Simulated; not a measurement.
# How long does CCSD(T) take for C3HO?

C3HO has 5 atoms, and is taken here with a charge of +1 and with spin multiplicity 1. A run at the CCSD(T)/def2-TZVPP level (138 basis functions) took 31 s, on 2 threads of an Intel Xeon at 2.5 GHz (Skylake/Cascade Lake).

Neighbour distances: C–O 1.22 Å, C–C 1.24 to 1.31 Å, O–H 0.98 Å. Single points, run with an electronic-structure code. Each run used 2 threads of an Intel Xeon at 2.5 GHz (Skylake/Cascade Lake).
- PBE0 (def2-TZVPD, 160 functions; also forces): 6.0 s; energy −189.45146 hartree, HOMO–LUMO gap 4.98 eV
- CCSD(T) (def2-TZVPP, 138 functions; 4 frozen orbitals): 31 s; energy −189.29574 hartree, correlation energy −0.67896 hartree

No cost ratio is given, since the runs differ in settings.

Another geometry was used too. Neighbour distances: C–O 1.19 Å, C–C 1.27 to 1.28 Å, O–H 0.98 Å. Single point, run with an electronic-structure code. Settings: def2-SVP (61 functions); no search from other starts. r²SCAN-D4 took 2.5 s on 2 threads of an Intel Xeon at 2.5 GHz (Skylake/Cascade Lake). Result: energy −189.34321 hartree.

The CCSD(T)/def2-TZVPP run was launched with `dft run input.yaml --threads 2 --pin off --max-ram 4350MiB --events-out events.jsonl --progress --plain --runs-dir runs`.

Times are wall-clock times, each measured once on a host shared with other jobs, which makes it rough. The program was a development build of December 2026, and later builds may differ in speed. Unless noted, its times include a search for a lower state from other starts. Results belong to these settings; their convergence is not shown here.
